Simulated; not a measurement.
# Timings for K2PdBr4: PBE, PBE0 and more

The system is a crystal of composition K2PdBr4. A run at the PBE0 level (7 atoms, 4×4×6 k mesh) needed 2.4 min, on 2 threads of an AMD EPYC 9R45 (Zen 5). Every run below took under five minutes.

Starting cell: 7 atoms, space group P4/mmm, edges of 7.432, 7.432 and 4.332 Å, angles of 90°, 34.19 Å³ per atom. Relaxations of cell and atoms, run with an electronic-structure code. Settings: a 4×4×6 k mesh; no spin polarisation.
- PBE (plane waves to 420 eV with PAW): 46 s on 1 thread of an Arm Neoverse V2; relaxed volume 35.94 Å³/atom, gap 1.20 eV
- r²SCAN (plane waves to 500 eV with PAW): 3.6 min on 1 thread of an Arm Neoverse N1; relaxed volume 34.05 Å³/atom, gap 1.42 eV

No ratio is drawn from the two times, since the runs differ in hardware and settings.

Another cell: 7 atoms, space group P4/mmm, edges of 7.343, 7.343 and 4.296 Å, angles of 90°, 33.09 Å³ per atom. Single points with forces, stress, DOS, Bader charges, populations and fields on a grid, run with an electronic-structure code. Settings: plane waves to 420 eV with PAW (an earlier set); no spin polarisation. Each run used 2 threads of an AMD EPYC 9R45 (Zen 5).
- PBEsol (4×4×8 mesh; also bands on a path): 23 s; gap 1.17 eV, pressure 0.0 GPa, largest force 0.004 eV/Å
- PBE0 (4×4×6 mesh): 2.4 min; gap 3.35 eV, pressure 1.1 GPa, largest force 0.122 eV/Å

No ratio is drawn from the two times, since the runs differ in settings.

The PBE0 run was launched with `dft run input.yaml --threads 2 --pin off --max-ram 5632MiB --backend cpu --events-out ev --progress --plain --runs-dir out`.

Each time is the wall time of a single run on a host shared with other jobs, which makes it rough. The times of the program are those of a development build of December 2026. Gaps are read on the k mesh, which can miss the band edges. Results belong to these settings; their convergence is not shown here.
